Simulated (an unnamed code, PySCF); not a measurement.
Timings for C3H10N: CCSD(T) and more

C3H10N (SMILES CCC[NH3+]) has 14 atoms, and is taken here with a charge of +1 and with spin multiplicity 1. A run at the CCSD(T)/def2-SVP level (106 basis functions) needed 4.8 s in the unnamed code, on 2 threads of an Intel Xeon Platinum 8375C (Ice Lake).

Neighbour distances: C–N 1.54 Å, C–C 1.53 to 1.54 Å, N–H 1.04 Å, C–H 1.11 Å. Single points, computed with the unnamed code. Each one ran with 2 threads of an Intel Xeon Platinum 8375C (Ice Lake).

Method   Basis                       Energy (hartree)  Correlation energy (hartree)  HOMO–LUMO gap (eV)  Wall time  Notes
PBE0     def2-TZVPD (238 functions)  −174.69974        –                             8.76                5.4 s      also forces
MP2      def2-TZVPP (264 functions)  −174.46788        −0.74426                      –                   3.9 s      4 frozen orbitals
CCSD(T)  def2-SVP (106 functions)    −174.21895        −0.68761                      –                   4.8 s      4 frozen orbitals

No ratio to PBE0/def2-TZVPD is drawn for MP2/def2-TZVPP or CCSD(T)/def2-SVP, since the runs differ in settings.

Another geometry was used too. Neighbour distances: C–N 1.50 Å, C–C 1.52 to 1.53 Å, N–H 1.03 Å, C–H 1.09 Å. NMR calculations with field gradients, run with PySCF 2.14.0 (with in-house routines). Settings: pcSseg-1 (118 functions); density fitting. Each one ran with 1 thread of an Intel Xeon Platinum 8488C (Sapphire Rapids).

Method  Mean C shielding (ppm)  Mean H shielding (ppm)  HOMO–LUMO gap (eV)
OPBE    159.3                   28.56                   7.44
PBE0    158.8                   28.61                   9.65

Neighbour distances: C–N 1.50 Å, C–C 1.52 to 1.53 Å, N–H 1.03 Å, C–H 1.09 Å. Single point, computed with the unnamed code. Settings: def2-SVP (106 functions); no search from other starts. r²SCAN-D4 took 1.2 s on 2 threads of an Intel Xeon Platinum 8375C (Ice Lake). Result: energy −174.60900 hartree.

The CCSD(T)/def2-SVP run was launched with:
    dft run input.yaml --threads 2 --pin off --max-ram 4350MiB --events-out events.jsonl --progress --plain --runs-dir runs

Each time is the wall time of a single run on a shared host, where other jobs can slow it. The times of the unnamed code are those of a development build of December 2026. Unless noted, its times include a search for a lower state from other starts. The results hold for the settings shown, and need not be converged.
